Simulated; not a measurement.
# The cost of calculations on GeSi2H6

GeSi2H6 (SMILES [SiH3][SiH2][GeH]) has 9 atoms, and is taken here as neutral and with spin multiplicity 1. A run at the r²SCAN-D4/def2-SVP level (98 basis functions) took 1.4 s, on 2 threads of an Intel Xeon at 2.7 GHz.

Neighbour distances: Ge–Si 2.41 Å, Si–Si 2.32 Å, Ge–H 1.62 Å, Si–H 1.46 to 1.48 Å. Single points, run with an electronic-structure code. Hardware for each run: 2 threads of an Intel Xeon at 2.7 GHz.

| Method | Basis | Energy (hartree) | Wall time | Notes |
| --- | --- | --- | --- | --- |
| r²SCAN-D4 | def2-SVP (98 functions) | −2659.03311 | 1.4 s | no search from other starts |
| HF | STO-3G (42 functions) | −2626.39930 | 0.26 s |  |

No cost ratio is given, since the runs differ in settings.

The r²SCAN-D4/def2-SVP run was launched with `dft run input.yaml --threads 2 --pin off --max-ram 4350MiB --events-out events.jsonl --progress --plain --runs-dir runs`.

Times are wall-clock times, each measured once on a shared host, where other jobs can slow it. The times of the program are those of a development build of December 2026. Unless noted, its times include a search for a lower state from other starts. Results belong to these settings; their convergence is not shown here.
